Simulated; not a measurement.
What r²SCAN and CCSD(T) cost for C8H7B

C8H7B (SMILES C#CB1C=CC=C1C=C) has 16 atoms, and is taken here as neutral and with spin multiplicity 1. A run at the CCSD(T)/def2-SVP level (161 basis functions) needed 3.0 min, on 2 threads of an Intel Xeon at 2.5 GHz (Skylake/Cascade Lake). Every run below took under five minutes.

Neighbour distances: C–C 1.23 to 1.49 Å, B–C 1.51 to 1.62 Å, C–H 1.08 to 1.10 Å. Single points, computed with an electronic-structure code. Each one ran with 2 threads of an Intel Xeon at 2.5 GHz (Skylake/Cascade Lake).

Method   Basis                       Energy (hartree)  Correlation energy (hartree)  Wall time  Notes
MP2      def2-TZVPP (377 functions)  −333.03570        −1.32819                      96 s       9 frozen orbitals
CCSD(T)  def2-SVP (161 functions)    −332.56118        −1.21642                      3.0 min    9 frozen orbitals

No ratio is drawn from the two times, since the runs differ in settings.

Another geometry was used too. Neighbour distances: C–C 1.21 to 1.47 Å, B–C 1.49 to 1.60 Å, C–H 1.05 to 1.09 Å. Single point, run with an electronic-structure code. Settings: def2-SVP (161 functions); no search from other starts. r²SCAN-D4 took 7.5 s on 2 threads of an Intel Xeon at 2.5 GHz (Skylake/Cascade Lake). Result: energy −333.33655 hartree, HOMO–LUMO gap 1.40 eV.

The CCSD(T)/def2-SVP run was launched with:
    dft run input.yaml --threads 2 --pin off --max-ram 5220MiB --events-out events.jsonl --progress --plain --runs-dir runs

Each time is the wall time of a single run on a host shared with other jobs, which makes it rough. The program was a development build of December 2026, and later builds may differ in speed. Unless noted, its times include a search for a lower state from other starts. Results belong to these settings; their convergence is not shown here.
